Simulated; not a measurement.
# How long does r²SCAN take for C2HFMgO?

C2HFMgO (SMILES FC#C[O][MgH]) has 6 atoms, and is taken here as neutral and with spin multiplicity 1. A run at the r²SCAN-D4/def2-SVP level (79 basis functions) finished in 1.8 s, on 2 threads of an Intel Xeon at 2.5 GHz (Skylake/Cascade Lake). Every run below took under ten seconds.

Neighbour distances include: Mg–O 1.71 Å, C–F 1.31 Å, C–O 1.27 Å, C–C 1.21 Å. Single points, run with an electronic-structure code. Hardware for each run: 2 threads of an Intel Xeon at 2.5 GHz (Skylake/Cascade Lake).
- r²SCAN-D4 (def2-SVP, 79 functions; no search from other starts): 1.8 s; energy −451.44115 hartree
- HF (STO-3G, 30 functions): 0.33 s; energy −444.29403 hartree

No ratio is drawn from the two times, since the runs differ in settings.

The r²SCAN-D4/def2-SVP run was launched with `dft run input.yaml --threads 2 --pin off --max-ram 4350MiB --events-out events.jsonl --progress --plain --runs-dir runs`.

Times are wall-clock times, each measured once on a host shared with other jobs, which makes it rough. The program was a development build of December 2026, and later builds may differ in speed. Unless noted, its times include a search for a lower state from other starts. The results hold for the settings shown, and need not be converged.
